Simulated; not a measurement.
# How long does r²SCAN take for Mg3Cd2Te3?

The system is a crystal of composition Mg3Cd2Te3. A run at the r²SCAN level (16 atoms, 6×6×6 k mesh) took 3.5 min, on 1 thread of an Intel Xeon Platinum 8375C (Ice Lake).

Cell: 16 atoms, space group P6_3/mcm, edges of 10.152, 10.152 and 5.698 Å, angles of 90°, 90° and 120°, 31.79 Å³ per atom. Single points with forces and stress, run with an electronic-structure code. Settings: a 6×6×6 k mesh; no spin polarisation. Each run used 1 thread of an Intel Xeon Platinum 8375C (Ice Lake).

| Method | Basis | Gap (eV) | Pressure (GPa) | Largest force (eV/Å) | Wall time | Notes |
| --- | --- | --- | --- | --- | --- | --- |
| PBE | PAW, 420 eV | none | 0.0 | 0.007 | 5.2 min | also DOS, populations and fields on a grid |
| r²SCAN | PAW, 500 eV | none | −0.7 | 0.113 | 3.5 min |  |

No cost ratio is given, since the runs differ in settings.

The r²SCAN run was launched with `dft run input.yaml --threads 1 --pin off --max-ram 2560MiB --backend cpu --events-out ev --progress --plain --runs-dir out`.

Times are wall-clock times, each measured once on a shared host, where other jobs can slow it. The times of the program are those of a development build of December 2026. Results belong to these settings; their convergence is not shown here.
